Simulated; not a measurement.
Timings for Li6Te2: PBE, CCSD(T) and more

Li6Te2 has 8 atoms, and is taken here as neutral and with spin multiplicity 1. A run at the CCSD(T)/def2-SVP level (106 basis functions) took 7.5 s, on 4 threads of an Intel Xeon Platinum 8581C (Emerald Rapids), building on an earlier run. Every run below took under ten seconds.

Neighbour distances: Li–Te 2.57 to 2.74 Å, Li–Li 2.73 to 3.15 Å. Single points, computed with an electronic-structure code. Settings: no search from other starts; core potential; started from an earlier run. Each one ran with 4 threads of an Intel Xeon Platinum 8581C (Emerald Rapids).

Method     Basis                      Energy (hartree)  Correlation energy (hartree)  HOMO–LUMO gap (eV)  Wall time  Notes
PBE-D4     def2-TZVP (184 functions)  −581.29597        –                             1.62                1.3 s
r²SCAN-D4  def2-TZVP (184 functions)  −581.62794        –                             1.84                2.4 s
B3LYP-D4   def2-TZVP (184 functions)  −581.67160        –                             2.51                1.9 s
PBE0-D4    def2-TZVP (184 functions)  −581.36528        –                             2.75                1.9 s
ωB97M-V    def2-TZVP (184 functions)  −581.34095        –                             5.23                6.0 s
PBE-QIDH   def2-TZVP (184 functions)  −581.05328        –                             –                   3.8 s      8 frozen orbitals
MP2        def2-TZVP (184 functions)  −580.15776        −1.17093                      –                   2.2 s      8 frozen orbitals
RPA@PBE    def2-TZVP (184 functions)  −580.61764        −1.67031                      –                   3.9 s      8 frozen orbitals
CCSD(T)    def2-SVP (106 functions)   −579.27995        −0.34441                      –                   7.5 s      8 frozen orbitals

No ratio to PBE-D4/def2-TZVP is drawn for the higher levels, because of different settings or a start from an earlier run.

The CCSD(T)/def2-SVP run was launched with:
    dft run in.yaml --threads 4 --pin off --events-out ev --progress --plain --max-ram 3916MiB

Times are wall-clock times, each measured once on a host shared with other jobs, which makes it rough. The program was a development build of December 2026, and later builds may differ in speed. Results belong to these settings; their convergence is not shown here.
